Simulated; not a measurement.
# AlSiH3F2 at 2 levels of theory: results, times and hardware

AlSiH3F2 has 7 atoms, and is taken here as neutral and with spin multiplicity 1. A run at the r²SCAN-D4/def2-SVP level (79 basis functions) needed 1.9 s, on 1 thread of an AMD EPYC 7R43 (Zen 3). Every run below took under ten seconds.

Neighbour distances: Al–Si 2.52 Å, Si–F 1.61 to 1.66 Å, Al–F 1.99 Å, Al–H 1.56 to 1.61 Å. Single points, run with an electronic-structure code. Each one ran with 1 thread of an AMD EPYC 7R43 (Zen 3).
- r²SCAN-D4 (def2-SVP, 79 functions; no search from other starts): 1.9 s; energy −732.98622 hartree, HOMO–LUMO gap 3.88 eV
- HF (STO-3G, 31 functions): 0.24 s; energy −722.42923 hartree

No cost ratio is given, since the runs differ in settings.

The r²SCAN-D4/def2-SVP run was launched with `dft run input.yaml --threads 1 --pin off --max-ram 2610MiB --events-out events.jsonl --progress --plain --runs-dir runs`.

Each time is the wall time of a single run on a shared host, where other jobs can slow it. The times of the program are those of a development build of December 2026. Unless noted, its times include a search for a lower state from other starts. Results belong to these settings; their convergence is not shown here.
